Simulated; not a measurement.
# Timings for CH6CuNO3S: PBE, CCSD(T) and more

CH6CuNO3S has 13 atoms, and is taken here with a charge of +1 and with spin multiplicity 2. A run at the CCSD(T)/def2-SVP level (149 basis functions) took 3.4 min, on 4 threads of an Arm Neoverse V2, building on an earlier run.

Neighbour distances include: Cu–O 2.01 to 2.10 Å, Cu–N 1.88 Å, C–S 1.60 Å, C–N 1.21 Å. Single points, computed with an electronic-structure code. Settings: unrestricted; no search from other starts; started from an earlier run. Hardware for each run: 4 threads of an Arm Neoverse V2.

| Method | Basis | Energy (hartree) | Correlation energy (hartree) | Wall time | Notes |
| --- | --- | --- | --- | --- | --- |
| PBE-D4 | def2-TZVP (273 functions) | −2360.07680 | – | 7.5 s |  |
| r²SCAN-D4 | def2-TZVP (273 functions) | −2360.63507 | – | 16 s | also forces |
| CAM-B3LYP-D4 | def2-TZVP (273 functions) | −2360.81693 | – | 21 s |  |
| PBE0-D4 | def2-TZVP (273 functions) | −2360.08774 | – | 23 s |  |
| ωB97M-V | def2-TZVP (273 functions) | −2360.59099 | – | 53 s |  |
| MP2 | def2-TZVP (273 functions) | −2358.47894 | −1.59426 | 16 s | 19 frozen orbitals |
| RPA@PBE | def2-TZVP (273 functions) | −2359.19882 | −2.50541 | 16 s | 19 frozen orbitals |
| CCSD(T) | def2-SVP (149 functions) | −2357.44469 | −1.31063 | 3.4 min | 19 frozen orbitals |

No ratio to PBE-D4/def2-TZVP is drawn for the higher levels, because of different settings or a start from an earlier run.

The CCSD(T)/def2-SVP run was launched with `dft run in.yaml --threads 4 --pin off --events-out ev --progress --plain --max-ram 4787MiB`.

Times are wall-clock times, each measured once on a host shared with other jobs, which makes it rough. The program was a development build of December 2026, and later builds may differ in speed. The results hold for the settings shown, and need not be converged.
